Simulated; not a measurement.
# Timings for In3AlN4: PBEsol and r²SCAN

The system is a periodic cell of composition In3AlN4. A run at the r²SCAN level (96 atoms, 1×1×1 shifted k mesh) needed 7.6 s, on one NVIDIA GB300 GPU and 8 threads of an Arm Neoverse V2. Every run below took under a minute.

Cell: 96 atoms, space group P1, edges of 10.265, 11.926 and 11.037 Å, angles of 90°, 14.07 Å³ per atom. Single point with forces, populations and analysis of states, computed with an electronic-structure code. Settings: plane waves to 500 eV with PAW; a 1×1×1 shifted k mesh; no spin polarisation; symmetry off. r²SCAN took 7.6 s on one NVIDIA GB300 GPU and 8 threads of an Arm Neoverse V2. Result: gap 1.84 eV, largest force 0.131 eV/Å.

Starting cell: 96 atoms, space group P1, edges of 10.293, 11.886 and 11.063 Å, angles of 90°, 14.10 Å³ per atom. Relaxation of the atoms and part of the cell, run with an electronic-structure code. Further output: populations. Settings: plane waves to 420 eV with PAW; a 1×1×1 shifted k mesh; no spin polarisation; symmetry off. PBEsol took 12 s on one NVIDIA GB300 GPU and 8 threads of an Arm Neoverse V2. Result: relaxed volume 14.07 Å³/atom, gap 1.53 eV.

The r²SCAN run was launched with `dft run in.yaml --threads 8 --pin off --max-ram 118750MiB --runs-dir r --events-out ev --progress --plain --backend cuda --devices 0,`.

Each time is the wall time of a single run on a host shared with other jobs, which makes it rough. Other jobs may have used the GPU too. The program was a development build of December 2026, and later builds may differ in speed. Gaps are read on the k mesh, which can miss the band edges. Results belong to these settings; their convergence is not shown here.
